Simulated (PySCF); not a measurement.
How long does PBE0 take for C12H12Dy?

C12H12Dy has 25 atoms, and is taken here with a charge of +3 and with spin multiplicity 1. A run at the PBE0 level (261 basis functions) finished in 22 s in PySCF, on 8 threads of an Arm Neoverse V2, building on an earlier run. Every run below took under a minute.

Neighbour distances: Dy–C 2.80 Å, C–C 1.42 Å, C–H 1.10 Å. Single points with forces, computed with PySCF 2.14.0. Settings: Dy lcecp-1-SVP with ECP55, C def2-SVP, H def2-SVP (261 functions); density fitting; 9 f electrons in the core, outside the multiplicity; started from an earlier run. Hardware for each run: 8 threads of an Arm Neoverse V2.

Method  Energy (hartree)  HOMO–LUMO gap (eV)  Wall time
BP86    −500.22752        3.00                18 s
r²SCAN  −499.92658        3.37                28 s
HF      −496.74973        10.11               13 s
PBE0    −499.63280        4.85                22 s

No ratio to BP86 is drawn for r²SCAN or PBE0, because of a start from an earlier run.

The PBE0 run was launched with:
    OMP_NUM_THREADS=8 python run.py

Times are wall-clock times, each measured once on a shared host, where other jobs can slow it. Results belong to these settings; their convergence is not shown here.
